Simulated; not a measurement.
# What LDA and CCSD(T) cost for CH3BZn

CH3BZn has 6 atoms, and is taken here as neutral and with spin multiplicity 1. A run at the CCSD(T)/def2-TZVPP level (168 basis functions) needed 29 s, on 2 threads of an Arm Neoverse V1. Every run below took under a minute.

Neighbour distances: Zn–B 2.28 Å, B–C 1.40 Å, C–H 1.08 to 1.09 Å, B–H 1.18 Å. Single points, run with an electronic-structure code. Each run used 2 threads of an Arm Neoverse V1.

| Method | Basis | Energy (hartree) | Correlation energy (hartree) | HOMO–LUMO gap (eV) | Dipole (D) | Wall time | Notes |
| --- | --- | --- | --- | --- | --- | --- | --- |
| LDA | def2-TZVPP (168 functions) | −1840.54624 | – | 2.25 | – | 1.1 s |  |
| revPBE-D4 | def2-TZVPP (168 functions) | −1843.98853 | – | 2.26 | – | 1.8 s |  |
| B97M-V | def2-TZVPP (168 functions) | −1843.76365 | – | 2.57 | – | 8.5 s |  |
| r²SCAN-D4 | def2-TZVPP (168 functions) | −1844.04485 | – | 2.57 | 2.18 | 4.2 s | also forces |
| HSE06-D4 | def2-TZVPP (168 functions) | −1843.76399 | – | 3.25 | – | 2.5 s |  |
| LC-ωPBE | def2-TZVPP (168 functions) | −1843.80199 | – | 8.56 | – | 2.2 s |  |
| PBE0-D4 | def2-TZVPP (168 functions) | −1843.76994 | – | 4.01 | – | 2.3 s |  |
| B2PLYP | def2-TZVPP (168 functions) | −1843.76095 | – | – | – | 4.2 s | 11 frozen orbitals |
| MP2 | def2-QZVPP (304 functions) | −1842.90879 | −0.82798 | – | – | 12 s | 11 frozen orbitals |
| RPA@PBE | def2-TZVPP (168 functions) | −1843.09164 | −1.10602 | – | – | 3.7 s | 11 frozen orbitals |
| CCSD(T) | def2-TZVPP (168 functions) | −1842.81836 | −0.78094 | – | – | 29 s | 11 frozen orbitals |

With matching settings and hardware, B2PLYP/def2-TZVPP took about 3.8 times as long as LDA/def2-TZVPP, RPA@PBE/def2-TZVPP about 3.4 times and CCSD(T)/def2-TZVPP about 26 times. No ratio to LDA/def2-TZVPP is drawn for r²SCAN-D4/def2-TZVPP or MP2/def2-QZVPP, since the runs differ in settings.

The CCSD(T)/def2-TZVPP run was launched with `dft run in.yaml --threads 2 --pin off --events-out ev --progress --plain --max-ram 4352MiB`.

Each time is the wall time of a single run on a shared host, where other jobs can slow it. The times of the program are those of a development build of December 2026. Unless noted, its times include a search for a lower state from other starts. Results belong to these settings; their convergence is not shown here.
